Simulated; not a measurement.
# Timings for Si8CO15: PBE, HSE06 and more

The system is a supercell of composition Si8CO15. A run at the HSE06 level (24 atoms, 1×1×1 shifted k mesh) finished in 24 s, on 8 threads of an Arm Neoverse V2, building on an earlier run. Every run below took under a minute.

Cell: 24 atoms, edges of 8.726, 8.726 and 7.186 Å, angles of 65.7°, 65.7° and 48.6°, 15.27 Å³ per atom. Single points with forces, run with an electronic-structure code. Settings: a 1×1×1 shifted k mesh; spin-polarised; total moment held. Hardware for each run: 8 threads of an Arm Neoverse V2.
- PBE (plane waves to 550 eV with PAW (an earlier set)): 4.1 s; gap 2.18 eV, largest force 0.020 eV/Å, net moment 2.00 μB
- r²SCAN (plane waves to 500 eV with PAW (an earlier set)): 6.2 s; gap 3.11 eV, largest force 0.356 eV/Å, net moment 2.00 μB
- HSE06 (plane waves to 420 eV with PAW (an earlier set); started from an earlier run; also populations, field gradients and analysis of states): 24 s; gap 4.09 eV, largest force 0.465 eV/Å, net moment 2.00 μB

No ratio to PBE is drawn for r²SCAN or HSE06, since the runs differ in settings.

The HSE06 run was launched with `dft run input.yaml --threads 8 --pin off --max-ram 19783MiB --backend cpu --events-out ev --progress --plain --runs-dir out`.

Times are wall-clock times, each measured once on a shared host, where other jobs can slow it. The times of the program are those of a development build of December 2026. With spin, its times can include a search for a lower state. Gaps lie between the cell's highest filled and lowest empty level on the k mesh. The 1×1×1 mesh is coarse, and a denser one would cost more. The results hold for the settings shown, and need not be converged.
